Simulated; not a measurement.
# GeNH4: results and run times by method

GeNH4 has 6 atoms, and is taken here with a charge of +1 and with spin multiplicity 1. A run at the CCSD(T)/def2-TZVPP level (135 basis functions) took 16 s, on 2 threads of an Arm Neoverse V1. Every run below took under a minute.

Neighbour distances: Ge–N 1.65 Å, Ge–H 1.51 Å, N–H 1.02 Å, H–H 0.77 Å. No bond of normal length joins GeNH2 and H2, which come within 2.17 Å. Single points, computed with an electronic-structure code. Settings: def2-TZVPP (135 functions). Each one ran with 2 threads of an Arm Neoverse V1.

| Method | Energy (hartree) | Correlation energy (hartree) | HOMO–LUMO gap (eV) | Wall time | Notes |
| --- | --- | --- | --- | --- | --- |
| PBE-D4 | −2133.39805 | – | – | 1.2 s |  |
| r²SCAN-D4 | −2133.73176 | – | – | 3.0 s |  |
| B3LYP-D4 | −2133.82869 | – | – | 2.3 s |  |
| PBE0-D4 | −2133.44186 | – | 6.14 | 1.9 s |  |
| ωB97M-V | −2133.62118 | – | – | 6.0 s |  |
| CCSD(T) | −2132.27074 | −0.51383 | – | 16 s | 10 frozen orbitals |

At the same numerical settings on the same kind of machine, r²SCAN-D4 took about 2.4 times as long as PBE-D4, ωB97M-V about 4.8 times and CCSD(T) about 12 times.

The CCSD(T) run was launched with `dft run in.yaml --threads 2 --pin off --events-out ev --progress --plain --max-ram 4352MiB`.

Times are wall-clock times, each measured once on a shared host, where other jobs can slow it. The program was a development build of December 2026, and later builds may differ in speed. Unless noted, its times include a search for a lower state from other starts. Results belong to these settings; their convergence is not shown here.
